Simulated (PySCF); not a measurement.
# C2H3AlBr2 at 4 levels of theory: results, times and hardware

C2H3AlBr2 (SMILES BrC=[CH][AlH][Br]) has 8 atoms, and is taken here as neutral and with spin multiplicity 1. A run at the B3LYP/6-31G* level (125 basis functions) needed 67 s in PySCF, on 1 thread of an Intel Xeon Platinum 8375C (Ice Lake). Every run below took under five minutes.

Neighbour distances include: Al–Br 2.25 Å, C–Br 1.91 Å, Al–C 1.98 Å, C–C 1.33 Å. Single points with forces, computed with PySCF 2.14.0. Each run used 1 thread of an Intel Xeon Platinum 8375C (Ice Lake).
- HF (def2-SVP, 125 functions): 22 s; energy −5463.51798 hartree, HOMO–LUMO gap 11.13 eV, dipole 1.23 D
- B3LYP (6-31G*, 125 functions; Cartesian functions): 67 s; energy −5468.26113 hartree, HOMO–LUMO gap 5.26 eV, dipole 1.13 D
- PBE0 (def2-SVP, 125 functions): 62 s; energy −5467.23741 hartree, HOMO–LUMO gap 5.70 eV, dipole 0.94 D
- TPSSh (def2-SVP, 125 functions): 94 s; energy −5467.90399 hartree, HOMO–LUMO gap 4.73 eV, dipole 0.90 D

With matching settings and hardware, PBE0/def2-SVP took about 2.8 times as long as HF/def2-SVP. No ratio to HF/def2-SVP is drawn for B3LYP/6-31G* or TPSSh/def2-SVP, because of different settings or possibly different loads on the hosts.

The B3LYP/6-31G* run was launched with `OMP_NUM_THREADS=1 python input.py`.

Each time is the wall time of a single run on a host shared with other jobs, which makes it rough. The results hold for the settings shown, and need not be converged.
